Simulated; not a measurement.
# The cost of calculations on NiZn2O4

The system is a crystal of composition NiZn2O4. A run at the r²SCAN level (14 atoms, 8×8×8 k mesh) took 3.1 min, on 1 thread of an Arm Neoverse V2. Every run below took under ten minutes.

Cell: 14 atoms, space group Imma, edges of 5.973 Å, angles of 121.6°, 121° and 87.8°, 10.54 Å³ per atom. Single points with forces and stress, run with an electronic-structure code. Settings: an 8×8×8 k mesh; no spin polarisation. Hardware for each run: 1 thread of an Arm Neoverse V2.

| Method | Basis | Gap (eV) | Pressure (GPa) | Largest force (eV/Å) | Wall time | Notes |
| --- | --- | --- | --- | --- | --- | --- |
| PBE | PAW, 420 eV | none | 0.0 | 0.003 | 5.9 min | also bands on a path, DOS and populations |
| r²SCAN | PAW, 500 eV | none | −7.5 | 0.247 | 3.1 min |  |

No ratio is drawn from the two times, since the runs differ in settings.

The r²SCAN run was launched with `dft run input.yaml --threads 1 --pin off --max-ram 2560MiB --backend cpu --events-out ev --progress --plain --runs-dir out`.

Each time is the wall time of a single run on a host shared with other jobs, which makes it rough. The times of the program are those of a development build of December 2026. The results hold for the settings shown, and need not be converged.
